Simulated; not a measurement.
# Timings for C5H4FNSi: HF and r²SCAN

C5H4FNSi (SMILES N#CC1=C(F)[SiH2]C=C1) has 12 atoms, and is taken here as neutral and with spin multiplicity 1. A run at the r²SCAN-D4/def2-SVP level (136 basis functions) took 6.3 s, on 2 threads of an AMD EPYC (Zen 3). Every run below took under ten seconds.

Neighbour distances include: Si–C 1.88 to 1.91 Å, C–F 1.34 Å, C–N 1.15 Å, C–C 1.34 to 1.47 Å. Single points, computed with an electronic-structure code. Each run used 2 threads of an AMD EPYC (Zen 3).
- r²SCAN-D4 (def2-SVP, 136 functions; no search from other starts): 6.3 s; energy −636.39153 hartree, HOMO–LUMO gap 3.17 eV
- HF (STO-3G, 48 functions): 0.88 s; energy −626.67373 hartree

No ratio is drawn from the two times, since the runs differ in settings.

The r²SCAN-D4/def2-SVP run was launched with `dft run input.yaml --threads 2 --pin off --max-ram 5220MiB --events-out events.jsonl --progress --plain --runs-dir runs`.

Times are wall-clock times, each measured once on a shared host, where other jobs can slow it. The times of the program are those of a development build of December 2026. Unless noted, its times include a search for a lower state from other starts. The results hold for the settings shown, and need not be converged.
